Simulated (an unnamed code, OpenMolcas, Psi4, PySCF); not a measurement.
# What PBE and CCSD(T) cost for GaH3

GaH3 (SMILES [GaH3]) has 4 atoms, and is taken here as neutral and with spin multiplicity 3, which need not be its ground state. A run at the CCSD(T)/def2-TZVPPD level (105 basis functions) finished in 42 s in the unnamed code, on 1 thread of an Intel Xeon 6975P-C (Granite Rapids).

Neighbour distances: Ga–H 1.57 Å. Single points, computed with the unnamed code. Settings: unrestricted.

| Method | Basis | Energy (hartree) | Correlation energy (hartree) | Wall time | Hardware | Notes |
| --- | --- | --- | --- | --- | --- | --- |
| BLYP | def2-TZVPPD (105 functions) | −1926.51245 | – | 14 s | 1 thread, Intel Xeon 6975P-C (Granite Rapids) |  |
| PBE | def2-TZVPPD (105 functions) | −1926.15015 | – | 15 s | 1 thread, Intel Xeon 6975P-C (Granite Rapids) |  |
| r²SCAN | def2-TZVPPD (105 functions) | −1926.43762 | – | 22 s | 1 thread, Intel Xeon 6975P-C (Granite Rapids) |  |
| HF | def2-TZVPPD (105 functions) | −1924.78250 | – | 5.7 s | 1 thread, Intel Xeon 6975P-C (Granite Rapids) |  |
| B3LYP | def2-TZVPPD (105 functions) | −1926.50053 | – | 32 s | 1 thread, Intel Xeon 6975P-C (Granite Rapids) |  |
| PBE0 | def2-TZVPPD (105 functions) | −1926.18595 | – | 17 s | 1 thread, Intel Xeon 6975P-C (Granite Rapids) |  |
| ωB97M-V | def2-TZVPPD (105 functions) | −1926.31472 | – | 2.8 min | 1 thread, Intel Xeon 6975P-C (Granite Rapids) |  |
| B2PLYP | def2-TZVPPD (105 functions) | −1926.06762 | – | 29 s | 1 thread, Intel Xeon 6975P-C (Granite Rapids) | 9 frozen orbitals |
| MP2 | def2-TZVPPD (105 functions) | −1925.02032 | −0.23782 | 5.1 s | 1 thread, Intel Xeon 6975P-C (Granite Rapids) | 9 frozen orbitals |
| RPA@PBE0 | def2-TZVPPD (105 functions) | −1925.14342 | −0.38348 | 20 s | 1 thread, Intel Xeon 6975P-C (Granite Rapids) | 9 frozen orbitals |
| CCSD(T) | def2-TZVPPD (105 functions) | −1925.04585 | −0.26335 | 42 s | 1 thread, Intel Xeon 6975P-C (Granite Rapids) | 9 frozen orbitals |
| CCSDT | STO-3G (21 functions) | −1902.74915 | −0.05420 | 5.4 s | 1 thread, Arm Neoverse V1 | 9 frozen orbitals |
| CCSDT(Q) | STO-3G (21 functions) | −1902.74916 | −0.05421 | 5.7 s | 1 thread, Arm Neoverse V1 | 9 frozen orbitals |
| CCSDTQ | STO-3G (21 functions) | −1902.74916 | −0.05421 | 1.9 min | 1 thread, Arm Neoverse V1 | 9 frozen orbitals |
| full CI | STO-3G (21 functions) | −1902.74912 | – | 3.6 s | 1 thread, Arm Neoverse V1 | 9 frozen orbitals |

No ratio to PBE/def2-TZVPPD is drawn for the higher levels, because of different hardware or settings or searches for a lower state. MP2/def2-TZVPPD gives 90 % of the correlation energy of CCSD(T)/def2-TZVPPD.

The geometry is the same as above. Single points, run with Psi4 1.11. Settings: def2-TZVPPD (105 functions); unrestricted.

| Method | Energy (hartree) | Correlation energy (hartree) | Dipole (D) | Notes |
| --- | --- | --- | --- | --- |
| SVWN5 | −1923.39746 | – | 3.65 | also forces |
| r²SCAN | −1926.43762 | – | 1.10 |  |
| HF | −1924.78250 | – | 2.08 | also forces |
| BHLYP | −1926.40604 | – | 1.40 |  |
| B2PLYP | −1926.06733 | – | – | 9 frozen orbitals; density fitting for correlation |
| MP2 | −1925.02032 | −0.23782 | – | 9 frozen orbitals |
| MP3 | −1925.01793 | −0.23543 | – | 9 frozen orbitals |
| CCSD | −1925.03492 | −0.25242 | – | 9 frozen orbitals |

MP2 gives 94 % of the correlation energy of CCSD. The T1 diagnostic reaches 0.048, so coupled cluster is less dependable here than usual.

The geometry is the same as above. Single points, run with OpenMolcas 26.06. Settings: def2-TZVPPD (105 functions); unrestricted. Hardware for each run: 1 thread of an AMD EPYC 9R45 (Zen 5).

| Method | Energy (hartree) | Dipole (D) |
| --- | --- | --- |
| PBE | −1926.15015 | 3.65 |
| r²SCAN | −1926.43756 | 1.10 |
| HF | −1924.78250 | 2.08 |
| PBE0 | −1926.18595 | 1.21 |

Neighbour distances: Ga–H 1.57 Å. Single points, computed with PySCF 2.14.0. Settings: STO-3G (21 functions); unrestricted. Hardware for each run: 1 thread of an Arm Neoverse V2.

| Method | Energy (hartree) | Correlation energy (hartree) | Dipole (D) | Notes |
| --- | --- | --- | --- | --- |
| r²SCAN | −1904.04417 | – | 0.02 |  |
| PBE0 | −1903.76974 | – | 0.03 |  |
| B2PLYP | −1903.65219 | – | – | 9 frozen orbitals |
| MP2 | −1902.72556 | −0.03308 | – | 9 frozen orbitals |
| CISD | −1902.74446 | −0.05198 | – | 9 frozen orbitals |
| CCSD(T) | −1902.74625 | −0.05377 | – | 9 frozen orbitals |
| CCSDT | −1902.74647 | −0.05399 | – | 9 frozen orbitals |

CCSDT lies 0.22 millihartree below CCSD(T).

The CCSD(T)/def2-TZVPPD run was launched with `dft run run.yaml --threads 1 --pin off --max-ram 3480MiB --events-out events.jsonl --progress --plain --runs-dir runs`.

Times are wall-clock times, each measured once on a shared host, where other jobs can slow it. The unnamed code was a development build of December 2026, and later builds may differ in speed. Unless noted, its times include a search for a lower state from other starts. Results belong to these settings; their convergence is not shown here.
